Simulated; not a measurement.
# CH4ClOSi: results and run times by method

CH4ClOSi (SMILES [CH2][SiH](O)Cl) has 8 atoms, and is taken here as neutral and with spin multiplicity 4, which need not be its ground state. A run at the r²SCAN0-D4/cc-pVTZ level (184 basis functions) finished in 20 s, on 4 threads of an Intel Xeon Platinum 8581C (Emerald Rapids). Every run below took under a minute.

Neighbour distances include: Si–Cl 2.16 Å, Si–O 1.72 Å, Si–C 1.92 Å, Si–H 1.55 Å. The geometry need not be a minimum. Single point with forces, computed with an electronic-structure code. Settings: cc-pVTZ (184 functions); restricted open-shell. r²SCAN0-D4 took 20 s on 4 threads of an Intel Xeon Platinum 8581C (Emerald Rapids). Result: energy −865.13177 hartree, dipole 2.01 D.

Another geometry was used too. Neighbour distances include: Si–Cl 2.31 Å, Si–O 1.83 Å, Si–C 2.05 Å, Si–H 1.65 Å. The geometry need not be a minimum. Single point with forces, run with an electronic-structure code. Settings: 6-31G* (72 functions); unrestricted. r²SCANh-D3(BJ)-ATM took 3.8 s on 4 threads of an Intel Xeon Platinum 8581C (Emerald Rapids). Result: energy −865.02149 hartree, dipole 2.60 D.

The r²SCAN0-D4/cc-pVTZ run was launched with `dft run in.yaml --threads 4 --pin off --events-out ev --progress --plain --max-ram 10444MiB`.

Times are wall-clock times, each measured once on a host shared with other jobs, which makes it rough. The times of the program are those of a development build of December 2026. Unless noted, its times include a search for a lower state from other starts. The results hold for the settings shown, and need not be converged.
